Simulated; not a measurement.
Pt3Al: results and run times by method

Pt3Al has 4 atoms, and is taken here with a charge of +1 and with spin multiplicity 3, which need not be its ground state. A run at the PBE0-D4/def2-TZVP level (157 basis functions) needed 23 s, on 4 threads of an Arm Neoverse V2. Every run below took under a minute.

Neighbour distances: Pt–Pt 2.53 Å, Pt–Al 2.32 to 2.69 Å. Single points, run with an electronic-structure code. Settings: def2-TZVP (157 functions); unrestricted; no search from other starts; core potential. Hardware for each run: 4 threads of an Arm Neoverse V2.

Method     Energy (hartree)  Wall time  Notes
PBE-D4     −600.30563        14 s       started from an earlier run
r²SCAN-D4  −600.41282        35 s       started from an earlier run
PBE0-D4    −600.13052        23 s

No ratio to PBE-D4 is drawn for r²SCAN-D4 or PBE0-D4, because of different settings or a start from an earlier run.

The PBE0-D4 run was launched with:
    dft run in.yaml --threads 4 --pin off --events-out ev --progress --plain --max-ram 3916MiB

Times are wall-clock times, each measured once on a shared host, where other jobs can slow it. The program was a development build of December 2026, and later builds may differ in speed. The results hold for the settings shown, and need not be converged.
